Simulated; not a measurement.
BeSi23O48 at 2 levels of theory: results, times and hardware

The system is a supercell of composition BeSi23O48 with a charge of −1 per cell. A run at the HSE06 level (72 atoms, 1×1×1 shifted k mesh) finished in 23 s, on one NVIDIA GB200 GPU and 8 threads of an Arm Neoverse V2. Every run below took under a minute.

Cell: 72 atoms, edges of 9.902, 9.902 and 10.886 Å, angles of 90°, 90° and 120°, 12.84 Å³ per atom. Single point with forces, populations and analysis of states, computed with an electronic-structure code. Settings: plane waves to 420 eV with PAW; a 1×1×1 shifted k mesh; spin-polarised; symmetry off. HSE06 took 23 s on one NVIDIA GB200 GPU and 8 threads of an Arm Neoverse V2. Result: gap 0.91 eV, largest force 0.441 eV/Å, net moment 1.00 μB.

Starting cell: 72 atoms, edges of 9.902, 9.902 and 10.886 Å, angles of 90°, 90° and 120°, 12.84 Å³ per atom. Its atoms' positions may differ from those above. Relaxation of the atoms, computed with an electronic-structure code. Further output: populations. Settings: plane waves to 420 eV with PAW; a 1×1×1 shifted k mesh; no spin polarisation; symmetry off. PBEsol took 13 s on one NVIDIA H100 GPU and 4 threads of an AMD EPYC 7R13 (Zen 3). Result: no gap.

The HSE06 run was launched with:
    dft run in.yaml --threads 8 --pin off --max-ram 118750MiB --runs-dir r --events-out ev --progress --plain --backend cuda --devices 0, --max-vram 170GiB

Times are wall-clock times, each measured once on a shared host, where other jobs can slow it. Other jobs may have used the GPU too. The times of the program are those of a development build of December 2026. With spin, its times can include a search for a lower state. Gaps lie between the cell's highest filled and lowest empty level on the k mesh. The 1×1×1 mesh is coarse, and a denser one would cost more. The results hold for the settings shown, and need not be converged.
